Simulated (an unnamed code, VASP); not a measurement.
# How long does HSE06 take for Lu4Cd4N4O4?

The system is an interface cell of composition Lu4Cd4N4O4. A run at the HSE06 level (16 atoms, 6×6×1 k mesh) needed 2.3 min in the unnamed code, on 4 threads of an Intel Xeon Platinum 8259CL (Cascade Lake).

Cell: 16 atoms, edges of 3.317, 3.317 and 18.815 Å, angles of 90°. Single point with fields on a grid, run with the unnamed code. Settings: plane waves to 420 eV with PAW (an earlier set); a 6×6×1 k mesh; no spin polarisation. HSE06 took 2.3 min on 4 threads of an Intel Xeon Platinum 8259CL (Cascade Lake). Result: gap 0.02 eV.

The cell is the same as above. Single point with forces, stress and fields on a grid, run with VASP 6.6.1. Settings: plane waves to 520 eV with PAW (Cd, Lu, N, O); an 8×8×2 k mesh; no spin polarisation; PBEsol. Result: no gap, largest force 0.014 eV/Å.

The HSE06 run was launched with `dft run input.yaml --threads 4 --pin off --max-ram 12288MiB --backend cpu --events-out ev --progress --plain --runs-dir out`.

Times are wall-clock times, each measured once on a host shared with other jobs, which makes it rough. The unnamed code was a development build of December 2026, and later builds may differ in speed. Gaps lie between the cell's highest filled and lowest empty level on the k mesh. The results hold for the settings shown, and need not be converged.
